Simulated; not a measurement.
# Timings for C2H6N2: PBE, CCSD(T) and more

C2H6N2 (SMILES CN=NC) has 10 atoms, and is taken here as neutral and with spin multiplicity 1. A run at the CCSD(T)/def2-QZVPP level (408 basis functions) took 11 s, on one NVIDIA H100 GPU and 2 threads of an AMD EPYC 7R13 (Zen 3). Every run below took under a minute.

Neighbour distances: N–N 1.23 Å, C–N 1.46 Å, C–H 1.09 to 1.10 Å. Single points, run with an electronic-structure code.

| Method | Basis | Energy (hartree) | Correlation energy (hartree) | HOMO–LUMO gap (eV) | Dipole (D) | Wall time | Hardware | Notes |
| --- | --- | --- | --- | --- | --- | --- | --- | --- |
| BLYP-D4 | def2-TZVPP (208 functions) | −189.27499 | – | 2.71 | – | 1.9 s | 2 threads, AMD EPYC 7R13 (Zen 3) |  |
| revPBE-D4 | def2-TZVPP (208 functions) | −189.30196 | – | 2.73 | – | 2.2 s | 2 threads, AMD EPYC 7R13 (Zen 3) |  |
| B97M-V | def2-TZVPP (208 functions) | −189.31387 | – | 3.50 | – | 6.5 s | 2 threads, AMD EPYC 7R13 (Zen 3) |  |
| r²SCAN-D4 | def2-TZVPP (208 functions) | −189.22082 | – | 3.14 | 3.17 | 3.7 s | 2 threads, AMD EPYC 7R13 (Zen 3) | also forces |
| HSE06-D4 | def2-TZVPP (208 functions) | −189.09950 | – | 4.57 | – | 2.6 s | 2 threads, AMD EPYC 7R13 (Zen 3) |  |
| LC-ωPBE | def2-TZVPP (208 functions) | −189.20965 | – | 10.64 | – | 2.4 s | 2 threads, AMD EPYC 7R13 (Zen 3) |  |
| PBE0-D4 | def2-TZVPP (208 functions) | −189.11031 | – | 5.37 | – | 2.3 s | 2 threads, AMD EPYC 7R13 (Zen 3) |  |
| PBE-QIDH | def2-TZVPP (208 functions) | −189.07390 | – | – | – | 4.7 s | 2 threads, AMD EPYC 7R13 (Zen 3) | 4 frozen orbitals |
| MP2 | cc-pVTZ (204 functions) | −188.87506 | −0.75697 | – | – | 2.6 s | 2 threads, AMD EPYC 7R13 (Zen 3) | 4 frozen orbitals |
| RPA@PBE | def2-TZVPP (208 functions) | −189.30994 | −1.22941 | – | – | 4.0 s | 2 threads, AMD EPYC 7R13 (Zen 3) | 4 frozen orbitals |
| CCSD(T) | def2-TZVPP (208 functions) | −188.94607 | −0.82136 | – | – | 2.2 s | 1 × NVIDIA H100 + 2 threads, AMD EPYC 7R13 (Zen 3) | 4 frozen orbitals |
| CCSD(T) | def2-QZVPP (408 functions) | −188.99965 | −0.86583 | – | – | 11 s | 1 × NVIDIA H100 + 2 threads, AMD EPYC 7R13 (Zen 3) | 4 frozen orbitals |

At the same numerical settings on the same kind of machine, PBE0-D4/def2-TZVPP took about 0.35 times as long as B97M-V/def2-TZVPP, PBE-QIDH/def2-TZVPP about 0.72 times and RPA@PBE/def2-TZVPP about 0.62 times. A ratio under one can come from fewer iterations or a quieter host. No ratio to B97M-V/def2-TZVPP is drawn for the other higher levels, because of different hardware or settings or possibly different loads on the hosts.

Neighbour distances at the start: N–N 1.25 Å, C–N 1.46 Å, C–H 1.11 Å. Geometry optimisations, computed with an electronic-structure code.

| Method | Basis | Energy (hartree) | Wall time | Hardware | Notes |
| --- | --- | --- | --- | --- | --- |
| PBE-D4 | def2-SVP (86 functions) | −188.89824 | 20 s | 4 threads, Intel Xeon at 2.5 GHz (Skylake/Cascade Lake) |  |
| r²SCAN-D4 | def2-TZVPP (208 functions) | −189.23488 | 36 s | 4 threads, Intel Xeon at 2.5 GHz (Skylake/Cascade Lake) |  |
| PBE0-D4 | def2-TZVPP (208 functions) | −189.12534 | 53 s | 4 threads, Intel Xeon at 2.5 GHz (Skylake/Cascade Lake) |  |
| B2PLYP | def2-TZVPP (208 functions) | −189.18660 | 15 s | 4 threads, AMD EPYC 9R45 (Zen 5) | 4 frozen orbitals |

No ratio to PBE-D4/def2-SVP is drawn for r²SCAN-D4/def2-TZVPP, PBE0-D4/def2-TZVPP or B2PLYP/def2-TZVPP, since the runs differ in hardware or settings.

The CCSD(T)/def2-QZVPP run was launched with `dft run in.yaml --threads 2 --pin off --events-out ev --progress --plain --max-ram 22528MiB --backend cuda --devices 0, --max-vram 18GiB`.

Times are wall-clock times, each measured once on a host shared with other jobs, which makes it rough. Other jobs may have used the GPU too. The times of the program are those of a development build of December 2026. Unless noted, its times include a search for a lower state from other starts. Results belong to these settings; their convergence is not shown here.
